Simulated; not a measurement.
# What HF and r²SCAN cost for CH5BClLiSi

CH5BClLiSi has 10 atoms, and is taken here as neutral and with spin multiplicity 1. A run at the r²SCAN-D4/def2-SVP level (98 basis functions) took 1.7 s, on 2 threads of an Arm Neoverse V2.

Neighbour distances include: Si–C 1.93 Å, Li–Cl 2.11 Å, B–Si 1.92 Å, Li–Si 2.53 Å. Single points, run with an electronic-structure code. Each one ran with 2 threads of an Arm Neoverse V2.

| Method | Basis | Energy (hartree) | Wall time | Notes |
| --- | --- | --- | --- | --- |
| r²SCAN-D4 | def2-SVP (98 functions) | −822.80439 | 1.7 s | no search from other starts |
| HF | STO-3G (38 functions) | −812.27333 | 0.14 s |  |

No cost ratio is given, since the runs differ in settings.

The r²SCAN-D4/def2-SVP run was launched with `dft run input.yaml --threads 2 --pin off --max-ram 4350MiB --events-out events.jsonl --progress --plain --runs-dir runs`.

Times are wall-clock times, each measured once on a host shared with other jobs, which makes it rough. The times of the program are those of a development build of December 2026. Unless noted, its times include a search for a lower state from other starts. The results hold for the settings shown, and need not be converged.
